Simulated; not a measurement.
# CH4AlBF2Mg at 2 levels of theory: results, times and hardware

CH4AlBF2Mg has 10 atoms, and is taken here as neutral and with spin multiplicity 1. A run at the r²SCAN-D4/def2-SVP level (112 basis functions) finished in 2.6 s, on 2 threads of an Arm Neoverse V1.

Neighbour distances include: Mg–Al 2.80 Å, Al–F 1.77 Å, Mg–F 1.92 to 2.02 Å, Al–C 2.04 Å. Single points, computed with an electronic-structure code. Each one ran with 2 threads of an Arm Neoverse V1.
- r²SCAN-D4 (def2-SVP, 112 functions; no search from other starts): 2.6 s; energy −707.11126 hartree
- HF (STO-3G, 42 functions): 0.20 s; energy −696.39649 hartree

No cost ratio is given, since the runs differ in settings.

The r²SCAN-D4/def2-SVP run was launched with `dft run input.yaml --threads 2 --pin off --max-ram 4350MiB --events-out events.jsonl --progress --plain --runs-dir runs`.

Each time is the wall time of a single run on a host shared with other jobs, which makes it rough. The times of the program are those of a development build of December 2026. Unless noted, its times include a search for a lower state from other starts. The results hold for the settings shown, and need not be converged.
